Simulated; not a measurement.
# The cost of calculations on Pt2Si2

Pt2Si2 has 4 atoms, and is taken here with a charge of −1 and with spin multiplicity 2. A run at the PBE0-D4/def2-TZVPD level (172 basis functions) needed 6.5 s, on 4 threads of an Arm Neoverse V2, building on an earlier run. Every run below took under a minute.

Neighbour distances: Pt–Pt 3.33 Å, Pt–Si 2.26 Å, Si–Si 2.76 Å. Single points, computed with an electronic-structure code. Settings: def2-TZVPD (172 functions); unrestricted; no search from other starts; core potential; started from an earlier run. Each one ran with 4 threads of an Arm Neoverse V2.
- PBE-D4: 4.6 s; energy −817.68518 hartree
- r²SCAN-D4: 12 s; energy −817.91341 hartree
- PBE0-D4: 6.5 s; energy −817.58993 hartree

No ratio to PBE-D4 is drawn for r²SCAN-D4 or PBE0-D4, because of a start from an earlier run. The highest filled level lies above zero in at least one run, where the extra charge is then held only by the finite basis.

The PBE0-D4 run was launched with `dft run in.yaml --threads 4 --pin off --events-out ev --progress --plain --max-ram 3916MiB`.

Each time is the wall time of a single run on a shared host, where other jobs can slow it. The program was a development build of December 2026, and later builds may differ in speed. The results hold for the settings shown, and need not be converged.
